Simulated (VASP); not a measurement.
# Timings for YbCrAsO: PBE and r²SCAN

The system is a crystal of composition YbCrAsO. A run at the r²SCAN level (8 atoms, 6×6×3 k mesh) finished in 40 min in VASP, with 1 MPI rank on an Intel Xeon.

Cell: 8 atoms, space group P4/nmm, edges of 3.900, 3.900 and 8.720 Å, angles of 90°, 16.58 Å³ per atom. Single point with forces, stress, populations and fields on a grid, computed with VASP 6.6.1. Settings: plane waves to 600 eV with PAW (As, Cr_pv, O, Yb); a 6×6×3 k mesh; spin-polarised. PBE took 38 min with 1 MPI rank on an Intel Xeon (Emerald Rapids). Result: no gap, pressure −1.4 GPa, largest force 1.619 eV/Å, net moment 4.08 μB.

The forces show that the atoms are well away from equilibrium.

Another cell: 8 atoms, space group P4/nmm, edges of 3.881, 3.881 and 8.678 Å, angles of 90°, 16.34 Å³ per atom. Single point with forces and stress, run with VASP 6.6.1. Settings: plane waves to 800 eV with PAW (As, Cr_pv, O, Yb); a 6×6×3 k mesh; no spin polarisation. r²SCAN took 40 min with 1 MPI rank on an Intel Xeon. Result: no gap, pressure −6.6 GPa, largest force 1.804 eV/Å.

The forces show that the atoms are well away from equilibrium. The time of r²SCAN includes a first step with PBE, which took 21 min.

Each step of the r²SCAN run was launched with `mpirun -np 1 vasp_std > vasp.out`.

Each time is the wall time of a single run on a shared host, where other jobs can slow it. Results belong to these settings; their convergence is not shown here.
